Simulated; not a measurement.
# How long does HSE06 take for LiHf16Si16O64?

The system is a supercell of composition LiHf16Si16O64 with a charge of +1 per cell. A run at the HSE06 level (97 atoms, 1×1×1 k mesh) finished in 9.9 s, on one NVIDIA H100 GPU and 4 threads of an AMD EPYC 7R13 (Zen 3).

Cell: 97 atoms, edges of 11.159 Å, angles of 106.9°, 106.9° and 114.8°, 10.96 Å³ per atom. Single points with forces, computed with an electronic-structure code. Settings: no spin polarisation. Each one ran with one NVIDIA H100 GPU and 4 threads of an AMD EPYC 7R13 (Zen 3).

| Method | Basis | k mesh | Gap (eV) | Largest force (eV/Å) | Wall time |
| --- | --- | --- | --- | --- | --- |
| PBE | PAW (an earlier set), 420 eV | 1×1×1 shifted | 5.49 | 0.036 | 2.9 s |
| r²SCAN | PAW (an earlier set), 500 eV | 1×1×1 | 5.79 | 0.316 | 3.4 s |
| HSE06 | PAW (an earlier set), 420 eV | 1×1×1 | 7.04 | 0.416 | 9.9 s |

No ratio to PBE is drawn for r²SCAN or HSE06, since the runs differ in settings.

Times are wall-clock times, each measured once on a shared host, where other jobs can slow it. Other jobs may have used the GPU too. The program was a development build of December 2026, and later builds may differ in speed. Gaps lie between the cell's highest filled and lowest empty level on the k mesh. The 1×1×1 mesh is coarse, and a denser one would cost more. Results belong to these settings; their convergence is not shown here.
